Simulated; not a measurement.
# How long does r²SCAN take for C5H5BrCl2?

C5H5BrCl2 (SMILES ClCC#CCC(Cl)Br) has 13 atoms, and is taken here as neutral and with spin multiplicity 1. A run at the r²SCAN-D4/def2-SVP level (163 basis functions) finished in 2.5 s, on 4 threads of an Arm Neoverse V1. Every run below took under ten seconds.

Neighbour distances: C–Br 1.96 Å, C–Cl 1.78 to 1.80 Å, C–C 1.20 to 1.52 Å, C–H 1.09 Å. Single points, run with an electronic-structure code. Each run used 4 threads of an Arm Neoverse V1.
- r²SCAN-D4 (def2-SVP, 163 functions; no search from other starts): 2.5 s; energy −3687.10103 hartree
- HF (STO-3G, 66 functions): 0.34 s; energy −3643.68814 hartree

No cost ratio is given, since the runs differ in settings.

The r²SCAN-D4/def2-SVP run was launched with `dft run input.yaml --threads 4 --pin off --max-ram 7830MiB --events-out events.jsonl --progress --plain --runs-dir runs`.

Times are wall-clock times, each measured once on a host shared with other jobs, which makes it rough. The program was a development build of December 2026, and later builds may differ in speed. Unless noted, its times include a search for a lower state from other starts. The results hold for the settings shown, and need not be converged.
